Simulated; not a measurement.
# The cost of calculations on CH2P2

CH2P2 (SMILES C1P=P1) has 5 atoms, and is taken here as neutral and with spin multiplicity 3, which need not be its ground state. A run at the PBE0/def2-TZVPD level (141 basis functions) needed 15 s, on 1 thread of an Intel Xeon at 2.5 GHz (Skylake/Cascade Lake).

Neighbour distances: P–P 2.01 Å, C–P 1.86 Å, C–H 1.10 Å. Single point, computed with an electronic-structure code. Settings: def2-TZVPD (141 functions); unrestricted. PBE0 took 15 s on 1 thread of an Intel Xeon at 2.5 GHz (Skylake/Cascade Lake). Result: energy −721.64741 hartree.

Another geometry was used too. Neighbour distances: P–P 2.02 Å, C–P 1.86 Å, C–H 1.09 Å. Single point, computed with an electronic-structure code. Settings: def2-SVP (60 functions); unrestricted; no search from other starts. r²SCAN-D4 took 3.6 s on 1 thread of an Intel Xeon at 2.5 GHz (Skylake/Cascade Lake). Result: energy −721.59792 hartree.

The PBE0/def2-TZVPD run was launched with `dft run input.yaml --threads 1 --pin off --max-ram 2610MiB --events-out events.jsonl --progress --plain --runs-dir runs`.

Each time is the wall time of a single run on a host shared with other jobs, which makes it rough. The program was a development build of December 2026, and later builds may differ in speed. Unless noted, its times include a search for a lower state from other starts. The results hold for the settings shown, and need not be converged.
